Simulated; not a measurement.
# Timings for BH2OCl2F: revPBE and PBE0

BH2OCl2F has 7 atoms, and is taken here as neutral and with spin multiplicity 1. A geometry optimisation at the PBE0-D4/def2-SVP level (88 basis functions) finished in 20 s, on 2 threads of an Arm Neoverse V1. Every run below took under a minute.

Neighbour distances at the start include: B–Cl 1.76 Å, B–F 1.33 Å, B–O 1.34 Å, Cl–H 1.33 Å. No bond of normal length joins BHOClF and HCl, which come within 2.12 Å. Geometry optimisation, computed with an electronic-structure code. Settings: def2-SVP (88 functions). PBE0-D4 took 20 s on 2 threads of an Arm Neoverse V1. Result: energy −1120.73654 hartree, dipole 1.72 D.

Neighbour distances at the start include: B–Cl 1.78 Å, B–F 1.33 Å, B–O 1.39 Å, Cl–H 1.34 Å. No bond of normal length joins BHOClF and HCl, which come within 2.21 Å. Geometry optimisation, run with an electronic-structure code. Settings: def2-SVP (88 functions). revPBE took 52 s on 2 threads of an Arm Neoverse V1. Result: energy −1121.00359 hartree, dipole 2.79 D.

The PBE0-D4 run was launched with `dft run input.yaml --threads 2 --pin off --max-ram 3072MiB --backend cpu --events-out ev --progress --plain --runs-dir out`.

Times are wall-clock times, each measured once on a shared host, where other jobs can slow it. The program was a development build of December 2026, and later builds may differ in speed. Unless noted, its times include a search for a lower state from other starts. Results belong to these settings; their convergence is not shown here.
